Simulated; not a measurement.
# Timings for CHCl2Si: HF and r²SCAN

CHCl2Si has 5 atoms, and is taken here with a charge of +1 and with spin multiplicity 1. A run at the r²SCAN-D4/def2-SVP level (73 basis functions) finished in 1.9 s, on 1 thread of an Intel Xeon Platinum 8259CL (Cascade Lake).

Neighbour distances: Si–Cl 2.29 Å, C–Cl 1.73 to 1.89 Å, Si–C 1.94 Å, C–H 1.09 Å. Single points, computed with an electronic-structure code. Hardware for each run: 1 thread of an Intel Xeon Platinum 8259CL (Cascade Lake).
- r²SCAN-D4 (def2-SVP, 73 functions; no search from other starts): 1.9 s; energy −1247.72384 hartree, HOMO–LUMO gap 2.56 eV
- HF (STO-3G, 33 functions): 0.28 s; energy −1232.49447 hartree

No ratio is drawn from the two times, since the runs differ in settings.

The r²SCAN-D4/def2-SVP run was launched with `dft run input.yaml --threads 1 --pin off --max-ram 2610MiB --events-out events.jsonl --progress --plain --runs-dir runs`.

Times are wall-clock times, each measured once on a host shared with other jobs, which makes it rough. The program was a development build of December 2026, and later builds may differ in speed. Unless noted, its times include a search for a lower state from other starts. The results hold for the settings shown, and need not be converged.
